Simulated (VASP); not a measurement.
# Timings for Cr: PBE and r²SCAN

The system is a periodic cell of composition Cr. A run at the r²SCAN level (1 atom, 1×1×1 k mesh) took 7.0 min in VASP, with 1 MPI rank on an Intel Xeon Platinum 8259CL (Cascade Lake). Every run below took under ten minutes.

Cell: 1 atom, edges of 9.000, 9.300 and 9.600 Å, angles of 90°. Single point with populations, computed with VASP 6.6.1. Settings: plane waves to 400 eV with PAW (Cr_pv); a 1×1×1 k mesh; spin-polarised. PBE took 87 s with 1 MPI rank on an AMD EPYC 7R13 (Zen 3). Result: gap 2.32 eV, net moment 6.00 μB.

Another structure of this composition: 1 atom, edges of 8.000 Å, angles of 90°. Single point with populations, computed with VASP 6.6.1. Settings: plane waves to 440 eV with PAW (Cr_pv); a 1×1×1 k mesh; spin-polarised. r²SCAN took 7.0 min with 1 MPI rank on an Intel Xeon Platinum 8259CL (Cascade Lake). Result: gap 2.73 eV, net moment 6.00 μB.

The time of r²SCAN includes a first step with PBE, which took 94 s.

Each step of the r²SCAN run was launched with `mpirun -np 1 vasp_gam > vasp.out`.

Each time is the wall time of a single run on a shared host, where other jobs can slow it. Gaps lie between the cell's highest filled and lowest empty level on the k mesh. The 1×1×1 mesh is coarse, and a denser one would cost more. Results belong to these settings; their convergence is not shown here.
